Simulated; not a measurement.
# Al3P4: results and run times by method

Al3P4 has 7 atoms, and is taken here with a charge of −1 and with spin multiplicity 1. A run at the CCSD(T)/def2-SVPD level (168 basis functions) finished in 17 s, on 4 threads of an AMD EPYC 9R45 (Zen 5), building on an earlier run. Every run below took under a minute.

Neighbour distances: P–P 2.16 to 2.34 Å, Al–P 2.38 to 2.67 Å, Al–Al 2.63 to 2.99 Å. Single points, computed with an electronic-structure code. Settings: no search from other starts; started from an earlier run. Each one ran with 4 threads of an AMD EPYC 9R45 (Zen 5).

| Method | Basis | Energy (hartree) | Correlation energy (hartree) | HOMO–LUMO gap (eV) | Wall time | Notes |
| --- | --- | --- | --- | --- | --- | --- |
| PBE-D4 | def2-TZVPD (301 functions) | −2091.93970 | – | 0.39 | 2.6 s | also forces |
| r²SCAN-D4 | def2-TZVPD (301 functions) | −2092.74748 | – | 0.45 | 4.4 s |  |
| HF | def2-TZVPD (301 functions) | −2088.79853 | – | 4.81 | 4.1 s |  |
| BHLYP-D4 | def2-TZVPD (301 functions) | −2092.88870 | – | 2.60 | 4.7 s |  |
| PBE0-D4 | def2-TZVPD (301 functions) | −2092.09035 | – | 1.49 | 4.7 s |  |
| r²SCAN0-D4 | def2-TZVPD (301 functions) | −2092.70228 | – | 1.51 | 6.5 s |  |
| MP2 | def2-TZVPD (301 functions) | −2089.67738 | −0.87884 | – | 13 s | 35 frozen orbitals |
| CCSD(T) | def2-SVPD (168 functions) | −2088.90903 | −0.81584 | – | 17 s | 35 frozen orbitals |

No ratio to PBE-D4/def2-TZVPD is drawn for the higher levels, since the runs differ in settings.

The CCSD(T)/def2-SVPD run was launched with `dft run in.yaml --threads 4 --pin off --events-out ev --progress --plain --max-ram 4787MiB`.

Times are wall-clock times, each measured once on a shared host, where other jobs can slow it. The times of the program are those of a development build of December 2026. Results belong to these settings; their convergence is not shown here.
